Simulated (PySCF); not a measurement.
C7H12O4 at 2 levels of theory: results, times and hardware

C7H12O4 (SMILES COC(=O)C(C)OC(C)C=O) has 23 atoms, and is taken here as neutral and with spin multiplicity 1. An NMR calculation at the PBE0/6-31G* level (178 basis functions) took 37 s in PySCF, on 1 thread of an Arm Neoverse V2.

Neighbour distances: C–O 1.20 to 1.42 Å, C–C 1.51 to 1.53 Å, C–H 1.09 to 1.10 Å. NMR calculations, run with PySCF 2.14.0 (with in-house routines). Settings: 6-31G* (178 functions); density fitting. Hardware for each run: 1 thread of an Arm Neoverse V2.

Method    Mean C shielding (ppm)  Mean H shielding (ppm)  HOMO–LUMO gap (eV)  Wall time
PBE0      111.6                   29.16                   6.79                37 s
mPW1PW91  111.2                   29.20                   6.82                37 s

Each time is the wall time of a single run on a host shared with other jobs, which makes it rough. The results hold for the settings shown, and need not be converged.
